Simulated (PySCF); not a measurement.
How long does PBE0 take for C8H12CeN2?

C8H12CeN2 has 23 atoms, and is taken here as neutral and with spin multiplicity 1. A run at the PBE0 level (230 basis functions) finished in 1.8 min in PySCF, on 4 threads of an AMD EPYC (Zen 3), building on an earlier run. Every run below took under five minutes.

Neighbour distances include: Ce–N 2.23 Å, Ce–C 2.62 to 2.77 Å, C–C 1.42 to 1.43 Å, N–H 1.03 Å. Single points with forces, computed with PySCF 2.14.0. Settings: Ce lcecp-2-SVP with ECP46, C def2-SVP, H def2-SVP, N def2-SVP (230 functions); density fitting; started from an earlier run. Each run used 4 threads of an AMD EPYC (Zen 3).

Method  Energy (hartree)  HOMO–LUMO gap (eV)  Dipole (D)  Wall time
BLYP    −459.64988        2.87                2.01        99 s
PBE     −459.37794        2.93                2.20        82 s
PBE0    −459.38548        4.67                2.14        1.8 min

No ratio to PBE is drawn for PBE0, because of a start from an earlier run.

The PBE0 run was launched with:
    OMP_NUM_THREADS=4 python run.py

Times are wall-clock times, each measured once on a host shared with other jobs, which makes it rough. Results belong to these settings; their convergence is not shown here.
